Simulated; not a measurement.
# C3H6AlB: results and run times by method

C3H6AlB has 11 atoms, and is taken here as neutral and with spin multiplicity 1. A run at the CCSD(T)/def2-TZVPP level (250 basis functions) finished in 9.5 min, on 2 threads of an Arm Neoverse V2. Every run below took under ten minutes.

Neighbour distances include: Al–C 1.91 to 2.27 Å, C–C 1.37 to 1.53 Å, B–C 1.53 Å, Al–H 1.59 Å. Single points, run with an electronic-structure code. Each one ran with 2 threads of an Arm Neoverse V2.

| Method | Basis | Energy (hartree) | Correlation energy (hartree) | HOMO–LUMO gap (eV) | Dipole (D) | Wall time | Notes |
| --- | --- | --- | --- | --- | --- | --- | --- |
| LDA | def2-TZVPP (250 functions) | −382.73616 | – | 2.83 | – | 1.8 s |  |
| revPBE-D4 | def2-TZVPP (250 functions) | −385.11968 | – | 3.00 | – | 2.9 s |  |
| B97M-V | def2-TZVPP (250 functions) | −385.15226 | – | 3.40 | – | 13 s |  |
| r²SCAN-D4 | def2-TZVPP (250 functions) | −385.07138 | – | 3.37 | 0.82 | 7.0 s | also forces |
| CAM-B3LYP-D4 | def2-TZVPP (250 functions) | −385.11083 | – | 7.27 | – | 4.5 s |  |
| HSE06-D4 | def2-TZVPP (250 functions) | −384.88092 | – | 4.17 | – | 4.3 s |  |
| PBE0-D4 | def2-TZVPP (250 functions) | −384.89643 | – | 4.94 | – | 4.0 s |  |
| PBE-QIDH | def2-TZVPP (250 functions) | −384.77670 | – | – | – | 8.0 s | 9 frozen orbitals |
| MP2 | def2-QZVPP (478 functions) | −384.39726 | −0.69956 | – | – | 33 s | 9 frozen orbitals |
| RPA@PBE | def2-TZVPP (250 functions) | −384.76693 | −1.13533 | – | – | 8.0 s | 9 frozen orbitals |
| CCSD(T) | def2-TZVPP (250 functions) | −384.41702 | −0.73261 | – | – | 9.5 min | 9 frozen orbitals |

On like hardware and at like settings, PBE-QIDH/def2-TZVPP took about 4.6 times as long as LDA/def2-TZVPP, RPA@PBE/def2-TZVPP about 4.6 times and CCSD(T)/def2-TZVPP about 330 times. No ratio to LDA/def2-TZVPP is drawn for r²SCAN-D4/def2-TZVPP or MP2/def2-QZVPP, since the runs differ in settings.

The CCSD(T)/def2-TZVPP run was launched with `dft run in.yaml --threads 2 --pin off --events-out ev --progress --plain --max-ram 4352MiB`.

Each time is the wall time of a single run on a shared host, where other jobs can slow it. The program was a development build of December 2026, and later builds may differ in speed. Unless noted, its times include a search for a lower state from other starts. The results hold for the settings shown, and need not be converged.
